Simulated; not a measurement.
The cost of calculations on CH9NSi2

CH9NSi2 (SMILES [SiH3]CN[SiH3]) has 13 atoms, and is taken here as neutral and with spin multiplicity 1. A run at the CCSD(T)/def2-TZVPP level (272 basis functions) took 84 s, on 4 threads of an Intel Xeon Platinum 8488C (Sapphire Rapids).

Neighbour distances include: Si–N 1.72 Å, Si–C 1.89 Å, C–N 1.45 Å, Si–H 1.49 Å. Single points, computed with an electronic-structure code. Hardware for each run: 4 threads of an Intel Xeon Platinum 8488C (Sapphire Rapids).

Method      Basis                       Energy (hartree)  Correlation energy (hartree)  HOMO–LUMO gap (eV)  Dipole (D)  Wall time  Notes
BLYP-D4     def2-TZVPP (272 functions)  −677.27070        –                             4.88                –           1.7 s
revPBE-D4   def2-TZVPP (272 functions)  −677.18433        –                             4.94                –           1.7 s
B97M-V      def2-TZVPP (272 functions)  −677.15390        –                             5.43                –           6.5 s
r²SCAN-D4   def2-TZVPP (272 functions)  −677.19930        –                             5.58                0.74        3.3 s      also forces
HSE06-D4    def2-TZVPP (272 functions)  −676.93465        –                             6.25                –           2.9 s
PBE0-D4     def2-TZVPP (272 functions)  −676.95466        –                             7.02                –           2.4 s
r²SCANh-D4  def2-TZVPP (272 functions)  −677.19296        –                             6.34                –           3.2 s
B2PLYP      def2-TZVPP (272 functions)  −676.98201        –                             –                   –           3.9 s      12 frozen orbitals
MP2         def2-QZVPP (524 functions)  −676.20238        −0.69157                      –                   –           21 s       12 frozen orbitals
RPA@PBE     def2-TZVPP (272 functions)  −676.59757        −1.16578                      –                   –           4.4 s      12 frozen orbitals
CCSD(T)     def2-TZVPP (272 functions)  −676.21996        −0.73247                      –                   –           84 s       12 frozen orbitals

At the same numerical settings on the same kind of machine, B2PLYP/def2-TZVPP took about 2.3 times as long as BLYP-D4/def2-TZVPP, RPA@PBE/def2-TZVPP about 2.6 times and CCSD(T)/def2-TZVPP about 49 times. No ratio to BLYP-D4/def2-TZVPP is drawn for r²SCAN-D4/def2-TZVPP or MP2/def2-QZVPP, since the runs differ in settings.

The CCSD(T)/def2-TZVPP run was launched with:
    dft run in.yaml --threads 4 --pin off --events-out ev --progress --plain --max-ram 10444MiB

Times are wall-clock times, each measured once on a host shared with other jobs, which makes it rough. The times of the program are those of a development build of December 2026. Unless noted, its times include a search for a lower state from other starts. Results belong to these settings; their convergence is not shown here.
